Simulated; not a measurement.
# Timings for C2H4O3Ti: BLYP, CCSD(T) and more

C2H4O3Ti (SMILES C#[C][Ti]([OH])([OH])[OH]) has 10 atoms, and is taken here as neutral and with spin multiplicity 1. A run at the CCSD(T)/def2-TZVPP level (275 basis functions) needed 4.9 min, on 8 threads of an Arm Neoverse V1. Every run below took under ten minutes.

Neighbour distances include: Ti–O 1.78 to 1.79 Å, Ti–C 2.05 Å, C–C 1.21 Å, O–H 0.96 Å. Single points, computed with an electronic-structure code. Hardware for each run: 8 threads of an Arm Neoverse V1.

| Method | Basis | Energy (hartree) | Correlation energy (hartree) | HOMO–LUMO gap (eV) | Dipole (D) | Wall time | Notes |
| --- | --- | --- | --- | --- | --- | --- | --- |
| BLYP-D4 | def2-TZVPP (275 functions) | −1154.01243 | – | 3.64 | – | 2.1 s |  |
| revPBE-D4 | def2-TZVPP (275 functions) | −1153.84482 | – | 3.73 | – | 1.8 s |  |
| B97M-V | def2-TZVPP (275 functions) | −1153.72601 | – | 4.03 | – | 8.0 s |  |
| r²SCAN-D4 | def2-TZVPP (275 functions) | −1153.83167 | – | 4.06 | 2.36 | 4.3 s | also forces |
| HSE06-D4 | def2-TZVPP (275 functions) | −1153.44055 | – | 5.12 | – | 3.0 s |  |
| PBE0-D4 | def2-TZVPP (275 functions) | −1153.46339 | – | 5.90 | – | 2.7 s |  |
| r²SCANh-D4 | def2-TZVPP (275 functions) | −1153.79277 | – | 4.89 | – | 4.4 s |  |
| B2PLYP | def2-TZVPP (275 functions) | −1153.63712 | – | – | – | 5.5 s | 10 frozen orbitals |
| MP2 | def2-QZVPP (498 functions) | −1152.89154 | −1.57089 | – | – | 16 s | 10 frozen orbitals |
| RPA@PBE | def2-TZVPP (275 functions) | −1153.40825 | −2.24066 | – | – | 7.0 s | 10 frozen orbitals |
| CCSD(T) | def2-TZVPP (275 functions) | −1152.82843 | −1.53620 | – | – | 4.9 min | 10 frozen orbitals |

At the same numerical settings on the same kind of machine, B2PLYP/def2-TZVPP took about 2.6 times as long as BLYP-D4/def2-TZVPP, RPA@PBE/def2-TZVPP about 3.3 times and CCSD(T)/def2-TZVPP about 140 times. No ratio to BLYP-D4/def2-TZVPP is drawn for r²SCAN-D4/def2-TZVPP or MP2/def2-QZVPP, since the runs differ in settings.

The CCSD(T)/def2-TZVPP run was launched with `dft run in.yaml --threads 8 --pin off --events-out ev --progress --plain --max-ram 18278MiB`.

Times are wall-clock times, each measured once on a shared host, where other jobs can slow it. The times of the program are those of a development build of December 2026. Unless noted, its times include a search for a lower state from other starts. Results belong to these settings; their convergence is not shown here.
